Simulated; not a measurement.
# BHSF at 2 levels of theory: results, times and hardware

BHSF has 4 atoms, and is taken here with a charge of +1 and with spin multiplicity 1. A run at the BHLYP-D4/def2-mTZVP level (63 basis functions) took 1.5 s, on 2 threads of an AMD EPYC 7R13 (Zen 3). Every run below took under ten seconds.

Neighbour distances: B–S 1.79 Å, B–F 1.31 Å, S–H 1.34 Å. Single points, run with an electronic-structure code. Hardware for each run: 2 threads of an AMD EPYC 7R13 (Zen 3).

| Method | Basis | Energy (hartree) | Wall time | Notes |
| --- | --- | --- | --- | --- |
| RPBE-D4 | def2-SVP (51 functions) | −522.92154 | 0.30 s |  |
| BHLYP-D4 | def2-mTZVP (63 functions) | −523.16829 | 1.5 s | also forces |

No cost ratio is given, since the runs differ in settings.

The BHLYP-D4/def2-mTZVP run was launched with `dft run in.yaml --threads 2 --pin off --events-out ev --progress --plain --max-ram 22528MiB --backend cpu`.

Each time is the wall time of a single run on a shared host, where other jobs can slow it. The times of the program are those of a development build of December 2026. Unless noted, its times include a search for a lower state from other starts. Results belong to these settings; their convergence is not shown here.
